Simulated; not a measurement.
# How long does CCSD(T) take for B2Sb2?

B2Sb2 has 4 atoms, and is taken here with a charge of +1 and with spin multiplicity 2. A run at the CCSD(T)/def2-TZVPP level (162 basis functions) finished in 3.1 min, on 4 threads of an Arm Neoverse V2, building on an earlier run. Every run below took under five minutes.

Neighbour distances: Sb–Sb 2.91 Å, B–Sb 2.12 to 2.40 Å, B–B 1.60 Å. Single points, computed with an electronic-structure code. Settings: unrestricted; no search from other starts; core potential. Hardware for each run: 4 threads of an Arm Neoverse V2.
- PBE-D4 (def2-TZVP, 162 functions; started from an earlier run): 2.5 s; energy −529.78468 hartree
- r²SCAN-D4 (def2-TZVP, 162 functions; started from an earlier run): 6.5 s; energy −530.01294 hartree
- PBE0-D4 (def2-TZVP, 162 functions): 3.9 s; energy −529.80097 hartree
- CCSD(T) (def2-TZVPP, 162 functions; 10 frozen orbitals; started from an earlier run): 3.1 min; energy −528.39742 hartree, correlation energy −0.84347 hartree

No ratio to PBE-D4/def2-TZVP is drawn for r²SCAN-D4/def2-TZVP, PBE0-D4/def2-TZVP or CCSD(T)/def2-TZVPP, because of different settings or a start from an earlier run. ⟨S²⟩ of the unrestricted determinant reaches 1.11, against 0.75 for a pure spin state.

The CCSD(T)/def2-TZVPP run was launched with `dft run in.yaml --threads 4 --pin off --events-out ev --progress --plain --max-ram 4787MiB`.

Each time is the wall time of a single run on a host shared with other jobs, which makes it rough. The times of the program are those of a development build of December 2026. The results hold for the settings shown, and need not be converged.
